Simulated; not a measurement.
# The cost of calculations on Hf5

Hf5 has 5 atoms, and is taken here with a charge of −1 and with spin multiplicity 4, which need not be its ground state. A run at the MP2/def2-TZVPD level (215 basis functions) took 20 s, on 4 threads of an Arm Neoverse V2, building on an earlier run. Every run below took under five minutes.

Neighbour distances: Hf–Hf 2.78 to 2.88 Å. Single points, run with an electronic-structure code. Settings: def2-TZVPD (215 functions); unrestricted; no search from other starts; core potential; started from an earlier run. Hardware for each run: 4 threads of an Arm Neoverse V2.
- PBE-D4: 46 s; energy −240.02854 hartree
- r²SCAN-D4: 1.9 min; energy −239.95835 hartree
- PBE0-D4: 75 s; energy −239.78827 hartree
- B2PLYP (no frozen orbitals): 3.4 min; energy −239.30429 hartree
- MP2 (no frozen orbitals): 20 s; energy −238.45095 hartree, correlation energy −1.44439 hartree

No ratio to PBE-D4 is drawn for the higher levels, because of a start from an earlier run. The highest filled level lies above zero in at least one run, where the extra charge is then held only by the finite basis. ⟨S²⟩ of the unrestricted determinant reaches 8.00, against 3.75 for a pure spin state.

The MP2 run was launched with `dft run in.yaml --threads 4 --pin off --events-out ev --progress --plain --max-ram 4787MiB`.

Times are wall-clock times, each measured once on a host shared with other jobs, which makes it rough. The times of the program are those of a development build of December 2026. Results belong to these settings; their convergence is not shown here.
